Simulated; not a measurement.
# C4H7AlS: results and run times by method

C4H7AlS has 13 atoms, and is taken here as neutral and with spin multiplicity 1. A run at the r²SCAN-D4/def2-SVP level (127 basis functions) took 10 s, on 2 threads of an Intel Xeon at 2.5 GHz (Skylake/Cascade Lake).

Neighbour distances include: Al–S 2.45 Å, C–S 1.92 Å, Al–C 1.98 to 2.03 Å, C–C 1.20 to 1.42 Å. Single points, computed with an electronic-structure code. Each run used 2 threads of an Intel Xeon at 2.5 GHz (Skylake/Cascade Lake).
- r²SCAN-D4 (def2-SVP, 127 functions; no search from other starts): 10 s; energy −796.72088 hartree, HOMO–LUMO gap 4.62 eV
- HF (STO-3G, 45 functions): 2.1 s; energy −785.81009 hartree

No cost ratio is given, since the runs differ in settings. A busy host probably lengthened the run of HF/STO-3G.

The r²SCAN-D4/def2-SVP run was launched with `dft run input.yaml --threads 2 --pin off --max-ram 5220MiB --events-out events.jsonl --progress --plain --runs-dir runs`.

Times are wall-clock times, each measured once on a shared host, where other jobs can slow it. The times of the program are those of a development build of December 2026. Unless noted, its times include a search for a lower state from other starts. The results hold for the settings shown, and need not be converged.
